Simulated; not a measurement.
Timings for C3H10Ge: PBE, CCSD(T) and more

C3H10Ge has 14 atoms, and is taken here as neutral and with spin multiplicity 1. A run at the CCSD(T)/def2-SVP level (124 basis functions) needed 14 s, on 4 threads of an Arm Neoverse V1, building on an earlier run. Every run below took under a minute.

Neighbour distances: Ge–C 1.99 Å, C–C 1.53 Å, Ge–H 1.55 to 1.56 Å, C–H 1.11 Å. Single points, run with an electronic-structure code. Settings: no search from other starts. Each one ran with 4 threads of an Arm Neoverse V1.

Method      Basis                      Energy (hartree)  Correlation energy (hartree)  HOMO–LUMO gap (eV)  Dipole (D)  Wall time  Notes
BLYP-D4     def2-TZVP (201 functions)  −2197.36239       –                             6.56                –           2.1 s      started from an earlier run
PBE-D4      def2-TZVP (201 functions)  −2196.88380       –                             6.63                0.89        2.5 s      started from an earlier run; also forces
r²SCAN-D4   def2-TZVP (201 functions)  −2197.28593       –                             7.36                –           4.3 s      started from an earlier run
HF          STO-3G (43 functions)      −2169.80972       –                             21.64               –           0.20 s
PBE0-D4     def2-TZVP (201 functions)  −2196.96555       –                             8.59                –           3.4 s      started from an earlier run
r²SCAN0-D4  def2-TZVP (201 functions)  −2197.25964       –                             9.07                –           5.0 s      started from an earlier run
ωB97X-V     def2-TZVP (201 functions)  −2197.15154       –                             12.77               –           8.0 s      started from an earlier run
MP2         def2-TZVP (201 functions)  −2195.60014       −0.77761                      –                   –           2.6 s      12 frozen orbitals; started from an earlier run
CCSD(T)     def2-SVP (124 functions)   −2195.19102       −0.75687                      –                   –           14 s       12 frozen orbitals; started from an earlier run

No ratio to PBE-D4/def2-TZVP is drawn for the higher levels, since the runs differ in settings.

The CCSD(T)/def2-SVP run was launched with:
    dft run in.yaml --threads 4 --pin off --events-out ev --progress --plain --max-ram 4787MiB

Each time is the wall time of a single run on a host shared with other jobs, which makes it rough. The program was a development build of December 2026, and later builds may differ in speed. Results belong to these settings; their convergence is not shown here.
